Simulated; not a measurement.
How long does CCSDT(Q) take for CHGeO?

CHGeO has 4 atoms, and is taken here as neutral and with spin multiplicity 2. A run at the CCSDT(Q)/cc-pVDZ level (60 basis functions) finished in 90 s, on 1 thread of an Arm Neoverse V1.

Neighbour distances: C–O 1.13 Å, Ge–H 1.60 Å. No bond of normal length joins CO and GeH, which come within 2.66 Å. Single points, run with an electronic-structure code. Settings: cc-pVDZ (60 functions). Each run used 1 thread of an Arm Neoverse V1.

Method         Energy (hartree)  Correlation energy (hartree)  Dipole (D)  Wall time  Notes
PBE            −2190.37819       –                             –           6.5 s      unrestricted
B97M-V         −2190.41026       –                             –           17 s       unrestricted
r²SCAN         −2190.74654       –                             0.53        11 s       unrestricted; also forces
HF             −2188.61365       –                             –           2.8 s      unrestricted
B3LYP          −2190.87352       –                             –           3.0 s      unrestricted
CAM-B3LYP      −2190.89970       –                             –           3.7 s      unrestricted
ωB97M-V        −2190.68567       –                             0.70        15 s       unrestricted; also forces
B2PLYP         −2190.31328       –                             –           3.7 s      16 frozen orbitals; unrestricted
MP2            −2188.96284       −0.34919                      –           3.1 s      16 frozen orbitals; unrestricted
RPA@PBE        −2189.15526       −0.57734                      –           8.0 s      16 frozen orbitals; unrestricted
MRCISD+Q(9,9)  −2189.00425       –                             –           24 s       frozen core; restricted open-shell
CCSD(T)        −2189.00401       −0.39036                      –           17 s       16 frozen orbitals; unrestricted; also forces
CCSDT(Q)       −2189.00601       −0.39236                      –           90 s       16 frozen orbitals; unrestricted

No ratio to PBE is drawn for the higher levels, because of different settings or searches for a lower state. CCSDT(Q) lies 2.00 millihartree below CCSD(T).

The CCSDT(Q) run was launched with:
    dft run in.yaml --threads 1 --pin off --events-out ev --progress --plain --max-ram 2393MiB

Each time is the wall time of a single run on a host shared with other jobs, which makes it rough. The times of the program are those of a development build of December 2026. Unless noted, its times include a search for a lower state from other starts. The results hold for the settings shown, and need not be converged.
